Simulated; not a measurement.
# What SVWN5 and B97M-V cost for CH8BNSn

CH8BNSn (SMILES CN[BH][SnH3]) has 12 atoms, and is taken here as neutral and with spin multiplicity 3, which need not be its ground state. A run at the B97M-V/ANO-RCC-VTZP level (270 basis functions) needed 6.8 min, on 4 threads of an Arm Neoverse V2. Every run below took under ten minutes.

Neighbour distances include: B–Sn 2.25 Å, C–N 1.45 Å, B–N 1.38 Å, Sn–H 1.71 to 1.72 Å. Single point with forces, computed with an electronic-structure code. Settings: def2-SVPD (156 functions); unrestricted; core potential. SVWN5 took 5.5 s on 4 threads of an Arm Neoverse V2. Result: energy −335.08004 hartree, dipole 2.34 D.

Another geometry was used too. Neighbour distances include: B–Sn 2.06 Å, C–N 1.66 Å, B–N 1.50 Å, Sn–H 1.80 to 1.99 Å. The geometry need not be a minimum. Single point with forces, run with an electronic-structure code. Settings: ANO-RCC-VTZP (270 functions); unrestricted. B97M-V took 6.8 min on 4 threads of an Arm Neoverse V2. Result: energy −6297.72495 hartree, dipole 5.58 D.

The B97M-V/ANO-RCC-VTZP run was launched with `dft run in.yaml --threads 4 --pin off --events-out ev --progress --plain --max-ram 10444MiB`.

Each time is the wall time of a single run on a host shared with other jobs, which makes it rough. The program was a development build of December 2026, and later builds may differ in speed. Unless noted, its times include a search for a lower state from other starts. Results belong to these settings; their convergence is not shown here.
